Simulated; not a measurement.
The cost of calculations on Si2H3O

Si2H3O (SMILES O[SiH]=[SiH]) has 6 atoms, and is taken here as neutral and with spin multiplicity 2. A run at the CCSD(T)/def2-TZVPP level (157 basis functions) needed 54 s, on 2 threads of an Arm Neoverse V2. Every run below took under a minute.

Neighbour distances: Si–Si 2.26 Å, Si–O 1.64 Å, Si–H 1.49 to 1.53 Å, O–H 0.96 Å. Single points, run with an electronic-structure code. Settings: def2-TZVPP (157 functions); unrestricted. Hardware for each run: 2 threads of an Arm Neoverse V2.

Method     Energy (hartree)  Correlation energy (hartree)  Wall time  Notes
PBE-D4     −655.65297        –                             3.0 s
r²SCAN-D4  −655.93460        –                             8.0 s
B3LYP-D4   −656.07437        –                             3.9 s
PBE0-D4    −655.70238        –                             4.6 s
ωB97M-V    −655.95432        –                             11 s
CCSD(T)    −654.99635        −0.50651                      54 s       11 frozen orbitals

No ratio to PBE-D4 is drawn for the higher levels, because of different settings or searches for a lower state.

The CCSD(T) run was launched with:
    dft run in.yaml --threads 2 --pin off --events-out ev --progress --plain --max-ram 4352MiB

Each time is the wall time of a single run on a shared host, where other jobs can slow it. The program was a development build of December 2026, and later builds may differ in speed. Unless noted, its times include a search for a lower state from other starts. Results belong to these settings; their convergence is not shown here.
